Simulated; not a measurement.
# Au2Ag at 4 levels of theory: results, times and hardware

Au2Ag has 3 atoms, and is taken here as neutral and with spin multiplicity 2. A run at the CCSD(T)/def2-TZVPD level (126 basis functions) took 36 s, on 4 threads of an Arm Neoverse V2, building on an earlier run. Every run below took under a minute.

Neighbour distances: Au–Ag 2.62 Å. Single points, run with an electronic-structure code. Settings: def2-TZVPD (126 functions); unrestricted; core potential. Each one ran with 4 threads of an Arm Neoverse V2.
- PBE-D4 (no search from other starts; started from an earlier run): 2.2 s; energy −418.59527 hartree
- r²SCAN-D4 (no search from other starts; started from an earlier run): 4.8 s; energy −418.65446 hartree
- PBE0-D4: 3.1 s; energy −418.47262 hartree
- CCSD(T) (no frozen orbitals; no search from other starts; started from an earlier run): 36 s; energy −416.99202 hartree, correlation energy −1.26861 hartree

No ratio to PBE-D4 is drawn for r²SCAN-D4, PBE0-D4 or CCSD(T), because of different settings or a start from an earlier run.

The CCSD(T) run was launched with `dft run in.yaml --threads 4 --pin off --events-out ev --progress --plain --max-ram 3916MiB`.

Times are wall-clock times, each measured once on a host shared with other jobs, which makes it rough. The program was a development build of December 2026, and later builds may differ in speed. Unless noted, its times include a search for a lower state from other starts. The results hold for the settings shown, and need not be converged.
